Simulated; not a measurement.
# The cost of calculations on GeNH2

GeNH2 has 4 atoms, and is taken here with a charge of +1 and with spin multiplicity 1. A run at the CCSDT(Q)/cc-pVTZ level (101 basis functions) took 15 s, on one NVIDIA H100 GPU and 2 threads of an AMD EPYC 7R13 (Zen 3). Every run below took under a minute.

Neighbour distances: Ge–N 1.71 Å, Ge–H 1.58 Å, N–H 1.01 Å. Single points, run with an electronic-structure code.

| Method | Basis | Energy (hartree) | Correlation energy (hartree) | Wall time | Hardware | Notes |
| --- | --- | --- | --- | --- | --- | --- |
| PBE | cc-pVTZ (101 functions) | −2132.24088 | – | 5.5 s | 1 thread, AMD EPYC 7R13 (Zen 3) | unrestricted |
| r²SCAN | cc-pVTZ (101 functions) | −2132.57004 | – | 26 s | 1 thread, AMD EPYC 7R13 (Zen 3) | unrestricted |
| HF | cc-pVTZ (101 functions) | −2130.67526 | – | 15 s | 1 thread, AMD EPYC 7R13 (Zen 3) | unrestricted |
| B3LYP | cc-pVTZ (101 functions) | −2132.65919 | – | 12 s | 1 thread, AMD EPYC 7R13 (Zen 3) | unrestricted |
| PBE0 | cc-pVTZ (101 functions) | −2132.27946 | – | 13 s | 1 thread, AMD EPYC 7R13 (Zen 3) | unrestricted |
| ωB97M-V | cc-pVTZ (101 functions) | −2132.46774 | – | 34 s | 1 thread, AMD EPYC 7R13 (Zen 3) | unrestricted |
| B2PLYP | cc-pVTZ (101 functions) | −2132.15286 | – | 22 s | 1 thread, AMD EPYC 7R13 (Zen 3) | 15 frozen orbitals; unrestricted |
| MP2 | def2-SVP (56 functions) | −2130.52405 | −0.26587 | 1.1 s | 1 thread, Intel Xeon 6975P-C (Granite Rapids) | 15 frozen orbitals; also forces |
| RPA@PBE | cc-pVTZ (101 functions) | −2131.12361 | −0.53681 | 11 s | 1 thread, AMD EPYC 7R13 (Zen 3) | 15 frozen orbitals; unrestricted |
| FIC-NEVPT4(SD)(4,5) | STO-3G (25 functions) | −2106.50722 | – | 0.51 s | 1 thread, Intel Xeon 6975P-C (Granite Rapids) | frozen core |
| CCSD(T) | cc-pVTZ (101 functions) | −2130.98654 | −0.35590 | 7.5 s | 1 thread, AMD EPYC 7R13 (Zen 3) | 15 frozen orbitals |
| CCSD(T) | def2-QZVPP (206 functions) | −2131.00971 | −0.37136 | 12 s | 1 × NVIDIA H100 + 2 threads, AMD EPYC 7R13 (Zen 3) | 15 frozen orbitals |
| CCSDT(Q) | cc-pVTZ (101 functions) | −2130.98991 | −0.35927 | 15 s | 1 × NVIDIA H100 + 2 threads, AMD EPYC 7R13 (Zen 3) | 15 frozen orbitals |

No ratio to PBE/cc-pVTZ is drawn for the higher levels, because of different hardware or settings or searches for a lower state. ⟨S²⟩ of the unrestricted determinant reaches 0.92, against 0.00 for a pure spin state. CCSDT(Q)/cc-pVTZ lies 3.37 millihartree below CCSD(T)/cc-pVTZ. The T1 diagnostic reaches 0.056, so coupled cluster is less dependable here than usual.

The CCSDT(Q)/cc-pVTZ run was launched with `dft run in.yaml --threads 2 --pin off --events-out ev --progress --plain --max-ram 24576MiB --backend cuda --devices 0, --max-vram 18GiB`.

Each time is the wall time of a single run on a shared host, where other jobs can slow it. Other jobs may have used the GPU too. The program was a development build of December 2026, and later builds may differ in speed. Unless noted, its times include a search for a lower state from other starts. The results hold for the settings shown, and need not be converged.
